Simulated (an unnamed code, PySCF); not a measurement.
C4H8Ge at 3 levels of theory: results, times

C4H8Ge (SMILES C=C=[C](C)[GeH3]) has 13 atoms, and is taken here as neutral and with spin multiplicity 1.

Neighbour distances: Ge–C 1.96 Å, C–C 1.30 to 1.50 Å, Ge–H 1.49 to 1.50 Å, C–H 1.08 to 1.09 Å. Single points, run with the unnamed code. Each run used 2 threads of an Intel Xeon at 2.7 GHz.

Method     Basis                     Energy (hartree)  Wall time  Notes
r²SCAN-D4  def2-SVP (128 functions)  −2233.68977       2.9 s      no search from other starts
HF         STO-3G (46 functions)     −2205.95829       0.45 s

No cost ratio is given, since the runs differ in settings.

Neighbour distances: Ge–C 1.96 Å, C–C 1.30 to 1.50 Å, Ge–H 1.49 to 1.50 Å, C–H 1.08 to 1.09 Å. Single point, run with PySCF 2.14.0 (with in-house routines). Settings: def2-TZVP (220 functions); density fitting; CAM-B3LYP. Result: energy −2234.25417 hartree, HOMO–LUMO gap 9.79 eV, dipole 0.49 D.

The r²SCAN-D4/def2-SVP run was launched with:
    dft run input.yaml --threads 2 --pin off --max-ram 4350MiB --events-out events.jsonl --progress --plain --runs-dir runs

Each time is the wall time of a single run on a host shared with other jobs, which makes it rough. The times of the unnamed code are those of a development build of December 2026. Unless noted, its times include a search for a lower state from other starts. The results hold for the settings shown, and need not be converged.
